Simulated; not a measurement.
# How long does r²SCAN take for C3H9KN?

C3H9KN has 14 atoms, and is taken here with a charge of +1 and with spin multiplicity 1. A run at the r²SCAN-D4/def2-SVP level (125 basis functions) took 1.3 s, on 2 threads of an AMD EPYC 9R45 (Zen 5).

Neighbour distances include: K–N 2.74 Å, K–C 3.48 Å, C–N 1.47 Å, C–C 1.53 Å. Single points, computed with an electronic-structure code. Each run used 2 threads of an AMD EPYC 9R45 (Zen 5).
- r²SCAN-D4 (def2-SVP, 125 functions; no search from other starts): 1.3 s; energy −773.90844 hartree
- HF (STO-3G, 42 functions): 0.18 s; energy −764.25388 hartree

No ratio is drawn from the two times, since the runs differ in settings.

The r²SCAN-D4/def2-SVP run was launched with `dft run input.yaml --threads 2 --pin off --max-ram 4350MiB --events-out events.jsonl --progress --plain --runs-dir runs`.

Each time is the wall time of a single run on a host shared with other jobs, which makes it rough. The times of the program are those of a development build of December 2026. Unless noted, its times include a search for a lower state from other starts. Results belong to these settings; their convergence is not shown here.
